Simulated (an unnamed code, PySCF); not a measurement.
# C2H7BS at 15 levels of theory: results, times and hardware

C2H7BS has 11 atoms, and is taken here as neutral and with spin multiplicity 1. A run at the CCSD(T)/def2-TZVPP level (233 basis functions) finished in 72 s in the unnamed code, on 4 threads of an Arm Neoverse V1.

Neighbour distances: B–S 1.80 Å, B–C 1.57 Å, S–H 1.34 Å, C–H 1.09 to 1.10 Å. The geometry need not be a minimum. Single points, computed with the unnamed code. Each run used 4 threads of an Arm Neoverse V1.

| Method | Basis | Energy (hartree) | Correlation energy (hartree) | HOMO–LUMO gap (eV) | Wall time | Notes |
| --- | --- | --- | --- | --- | --- | --- |
| BLYP-D4 | def2-TZVPP (233 functions) | −503.51135 | – | – | 1.6 s |  |
| PBE-D4 | def2-TZVPP (233 functions) | −503.23891 | – | – | 1.6 s |  |
| B97M-V | def2-TZVPP (233 functions) | −503.48281 | – | – | 6.5 s |  |
| r²SCAN-D4 | def2-TZVPP (233 functions) | −503.47190 | – | – | 3.2 s |  |
| HF | STO-3G (31 functions) | −496.48735 | – | – | 0.10 s |  |
| B3LYP-D4 | def2-TZVPP (233 functions) | −503.60883 | – | – | 1.9 s |  |
| PBE0-D4 | def2-TZVPP (233 functions) | −503.29613 | – | 7.49 | 2.2 s |  |
| ωB97M-V | def2-TZVPP (233 functions) | −503.47555 | – | – | 6.5 s |  |
| B2PLYP | def2-TZVPP (233 functions) | −503.33144 | – | – | 4.0 s | 8 frozen orbitals |
| MP2 | def2-QZVPP (451 functions) | −502.82344 | −0.68122 | – | 16 s | 8 frozen orbitals |
| RPA@PBE | def2-TZVPP (233 functions) | −503.18971 | −1.10456 | – | 3.9 s | 8 frozen orbitals |
| CCSD(T) | def2-TZVPP (233 functions) | −502.84401 | −0.71784 | – | 72 s | 8 frozen orbitals |

At the same numerical settings on the same kind of machine, B2PLYP/def2-TZVPP took about 2.4 times as long as PBE-D4/def2-TZVPP, RPA@PBE/def2-TZVPP about 2.4 times and CCSD(T)/def2-TZVPP about 44 times. No ratio to PBE-D4/def2-TZVPP is drawn for MP2/def2-QZVPP, since the runs differ in settings.

Neighbour distances: B–S 1.80 Å, B–C 1.57 Å, S–H 1.34 Å, C–H 1.09 to 1.10 Å. Single points, computed with PySCF 2.14.0.

| Method | Basis | Energy (hartree) | Correlation energy (hartree) | HOMO–LUMO gap (eV) | Dipole (D) | Hardware | Notes |
| --- | --- | --- | --- | --- | --- | --- | --- |
| PBE | pcseg-2 (222 functions) | −503.24096 | – | 5.36 | 1.15 | 1 thread, Arm Neoverse V1 | also forces |
| HF | def2-SVP (95 functions) | −501.87712 | – | 14.06 | 1.38 | 1 thread, Arm Neoverse V1 | also forces |
| PBE0 | def2-SVP (95 functions) | −503.03965 | – | 7.57 | 1.24 | 1 thread, Arm Neoverse V1 | also forces |
| G₀W₀@B3LYP | def2-SVP (95 functions) | – | – | 11.54 | – | 1 thread, Intel Xeon Platinum 8259CL (Cascade Lake) |  |
| CCSD(T) | 6-31G** (95 functions) | −502.63778 | −0.57426 | – | – | 1 thread, Arm Neoverse V1 | 8 frozen orbitals |

The GW gap is that between quasiparticle levels.

The CCSD(T)/def2-TZVPP run was launched with `dft run in.yaml --threads 4 --pin off --events-out ev --progress --plain --max-ram 9574MiB`.

Each time is the wall time of a single run on a host shared with other jobs, which makes it rough. The times of the unnamed code are those of a development build of December 2026. Unless noted, its times include a search for a lower state from other starts. Results belong to these settings; their convergence is not shown here.
